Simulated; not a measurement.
# C5H13GaN2: results and run times by method

C5H13GaN2 has 21 atoms, and is taken here as neutral and with spin multiplicity 3, which need not be its ground state. A run at the B2PLYP/x2c-TZVPPall level (447 basis functions) needed 33 s, on one NVIDIA H100 GPU and 4 threads of an AMD EPYC 7R13 (Zen 3). Every run below took under a minute.

Neighbour distances include: Ga–N 1.98 to 2.07 Å, Ga–C 1.96 to 2.42 Å, C–N 1.33 to 1.48 Å, C–C 1.50 Å. The geometry need not be a minimum. Single point, computed with an electronic-structure code. Settings: x2c-TZVPPall (447 functions); unrestricted. B2PLYP (16 frozen orbitals) took 33 s on one NVIDIA H100 GPU and 4 threads of an AMD EPYC 7R13 (Zen 3). Result: energy −2251.18021 hartree.

Another geometry was used too. Neighbour distances include: Ga–N 1.99 to 2.07 Å, Ga–C 2.08 Å, C–N 1.26 to 1.58 Å, C–C 1.30 Å. The geometry need not be a minimum. Single point, run with an electronic-structure code. Settings: def2-SVPD (282 functions); restricted open-shell. B97M-V took 23 s on one NVIDIA H100 GPU and 4 threads of an AMD EPYC 7R13 (Zen 3). Result: energy −2231.60461 hartree.

The B2PLYP/x2c-TZVPPall run was launched with `dft run in.yaml --threads 4 --pin off --events-out ev --progress --plain --max-ram 41984MiB --backend cuda --devices 0, --max-vram 37GiB`.

Times are wall-clock times, each measured once on a host shared with other jobs, which makes it rough. Other jobs may have used the GPU too. The program was a development build of December 2026, and later builds may differ in speed. Unless noted, its times include a search for a lower state from other starts. Results belong to these settings; their convergence is not shown here.
